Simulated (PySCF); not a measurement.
# What PBE0 and HSE06 cost for C9H16O4

C9H16O4 (SMILES COC(=O)C(C)CC(C)C(=O)OC) has 29 atoms, and is taken here as neutral and with spin multiplicity 1. An NMR calculation at the HSE06/6-31G* level (214 basis functions) finished in 2.2 min in PySCF, on 1 thread of an Arm Neoverse V1. Every run below took under five minutes.

Neighbour distances: C–O 1.20 to 1.42 Å, C–C 1.52 to 1.53 Å, C–H 1.09 Å. NMR calculations, computed with PySCF 2.14.0 (with in-house routines). Settings: 6-31G* (214 functions); density fitting. Each run used 1 thread of an Arm Neoverse V1.
- HSE06: 2.2 min; mean C shielding 130.4 ppm, mean H shielding 29.97 ppm, HOMO–LUMO gap 7.33 eV
- PBE0: 56 s; mean C shielding 131.1 ppm, mean H shielding 29.97 ppm, HOMO–LUMO gap 8.13 eV

Times are wall-clock times, each measured once on a host shared with other jobs, which makes it rough. Results belong to these settings; their convergence is not shown here.
